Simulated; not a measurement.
# What r²SCAN and HSE06 cost for CH5AlNO

CH5AlNO (SMILES C[O][Al+][NH2]) has 9 atoms, and is taken here with a charge of +1 and with spin multiplicity 1. A run at the HSE06-D4/def2-SVP level (85 basis functions) needed 1.4 s, on 4 threads of an Arm Neoverse V2.

Neighbour distances include: Al–O 1.60 Å, Al–N 1.75 Å, C–O 1.45 Å, N–H 1.02 Å. Single points, run with an electronic-structure code. Each one ran with 2 threads of an Arm Neoverse V2.

| Method | Basis | Energy (hartree) | Wall time | Notes |
| --- | --- | --- | --- | --- |
| r²SCAN-D4 | def2-SVP (85 functions) | −412.97579 | 0.97 s | no search from other starts |
| HF | STO-3G (29 functions) | −406.79336 | 0.08 s |  |

No cost ratio is given, since the runs differ in settings.

Another geometry was used too. Neighbour distances include: Al–O 1.69 Å, Al–N 1.77 Å, C–O 1.39 Å, N–H 1.01 Å. Single point with forces, computed with an electronic-structure code. Settings: def2-SVP (85 functions); unrestricted. HSE06-D4 took 1.4 s on 4 threads of an Arm Neoverse V2. Result: energy −412.74139 hartree.

The HSE06-D4/def2-SVP run was launched with `dft run in.yaml --threads 4 --pin off --events-out ev --progress --plain --max-ram 10444MiB`.

Each time is the wall time of a single run on a shared host, where other jobs can slow it. The times of the program are those of a development build of December 2026. Unless noted, its times include a search for a lower state from other starts. Results belong to these settings; their convergence is not shown here.
